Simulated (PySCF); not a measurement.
How long does B2PLYP take for C2H6GeNP?

C2H6GeNP (SMILES C#[C][GeH]([NH2])[PH2]) has 11 atoms, and is taken here as neutral and with spin multiplicity 1. A run at the B2PLYP/6-31G** level (122 basis functions) took 70 s in PySCF, on 1 thread of an Intel Xeon at 2.5 GHz (Skylake/Cascade Lake). Every run below took under five minutes.

Neighbour distances include: Ge–P 2.33 Å, Ge–N 1.82 Å, Ge–C 1.91 Å, C–C 1.20 Å. Single points, computed with PySCF 2.14.0. Each one ran with 1 thread of an Intel Xeon at 2.5 GHz (Skylake/Cascade Lake).

Method  Basis                     Energy (hartree)  HOMO–LUMO gap (eV)  Dipole (D)  Wall time  Notes
HF      def2-SVP (122 functions)  −2549.26493       13.22               1.19        50 s       also forces
B3LYP   6-31G* (111 functions)    −2552.62973       6.49                1.14        1.9 min    Cartesian functions; also forces
PBE0    def2-SVP (122 functions)  −2551.85093       6.97                1.12        2.2 min    also forces
B2PLYP  6-31G** (122 functions)   −2551.92138       –                   –           70 s       17 frozen orbitals

On like hardware and at like settings, PBE0/def2-SVP took about 2.6 times as long as HF/def2-SVP. No ratio to HF/def2-SVP is drawn for B3LYP/6-31G* or B2PLYP/6-31G**, since the runs differ in settings.

The B2PLYP/6-31G** run was launched with:
    OMP_NUM_THREADS=1 python job.py

Times are wall-clock times, each measured once on a host shared with other jobs, which makes it rough. Results belong to these settings; their convergence is not shown here.
